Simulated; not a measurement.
B8Cl2 at 8 levels of theory: results, times and hardware

B8Cl2 has 10 atoms, and is taken here as neutral and with spin multiplicity 1. A run at the CCSD(T)/def2-SVP level (148 basis functions) took 30 s, on 4 threads of an Arm Neoverse V1, building on an earlier run. Every run below took under a minute.

Neighbour distances: B–Cl 1.71 to 1.72 Å, B–B 1.54 to 1.81 Å. Single points, run with an electronic-structure code. Settings: no search from other starts. Each run used 4 threads of an Arm Neoverse V1.

Method     Basis                      Energy (hartree)  Correlation energy (hartree)  HOMO–LUMO gap (eV)  Dipole (D)  Wall time  Notes
PBE-D4     def2-TZVP (322 functions)  −1118.55120       –                             1.94                1.17        6.0 s      started from an earlier run; also forces
r²SCAN-D4  def2-TZVP (322 functions)  −1119.03734       –                             2.09                –           10 s       started from an earlier run
HF         STO-3G (58 functions)      −1103.89652       –                             8.43                –           0.30 s
LC-ωPBE    def2-TZVP (322 functions)  −1118.71548       –                             7.26                –           7.0 s      started from an earlier run
PBE0-D4    def2-TZVP (322 functions)  −1118.64465       –                             3.31                –           11 s       started from an earlier run
ωB97M-V    def2-TZVP (322 functions)  −1119.07900       –                             6.82                –           26 s       started from an earlier run
MP2        def2-TZVP (322 functions)  −1117.54921       −1.14730                      –                   –           12 s       18 frozen orbitals; started from an earlier run
CCSD(T)    def2-SVP (148 functions)   −1116.91208       −1.03026                      –                   –           30 s       18 frozen orbitals; started from an earlier run

No ratio to PBE-D4/def2-TZVP is drawn for the higher levels, since the runs differ in settings.

The CCSD(T)/def2-SVP run was launched with:
    dft run in.yaml --threads 4 --pin off --events-out ev --progress --plain --max-ram 4787MiB

Times are wall-clock times, each measured once on a shared host, where other jobs can slow it. The times of the program are those of a development build of December 2026. The results hold for the settings shown, and need not be converged.
